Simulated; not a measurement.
# SnSiH3OF2 at 2 levels of theory: results, times and hardware

SnSiH3OF2 has 8 atoms, and is taken here with a charge of +1 and with spin multiplicity 1. A run at the r²SCAN-D4/def2-SVP level (101 basis functions) took 2.3 s, on 2 threads of an Arm Neoverse V1.

Neighbour distances include: Si–F 1.57 to 1.62 Å, Si–O 1.65 Å, Sn–H 1.89 Å, Si–H 1.43 Å. No bond of normal length joins SiH2OF2 and SnH, which come within 2.58 Å. Single points, computed with an electronic-structure code. Each one ran with 2 threads of an Arm Neoverse V1.

| Method | Basis | Energy (hartree) | HOMO–LUMO gap (eV) | Wall time | Notes |
| --- | --- | --- | --- | --- | --- |
| r²SCAN-D4 | def2-SVP (101 functions) | −780.02211 | 3.12 | 2.3 s | no search from other starts; core potential |
| HF | STO-3G (54 functions) | −6520.45923 | – | 0.48 s |  |

No ratio is drawn from the two times, since the runs differ in settings.

The r²SCAN-D4/def2-SVP run was launched with `dft run input.yaml --threads 2 --pin off --max-ram 4350MiB --events-out events.jsonl --progress --plain --runs-dir runs`.

Each time is the wall time of a single run on a shared host, where other jobs can slow it. The program was a development build of December 2026, and later builds may differ in speed. Unless noted, its times include a search for a lower state from other starts. The results hold for the settings shown, and need not be converged.
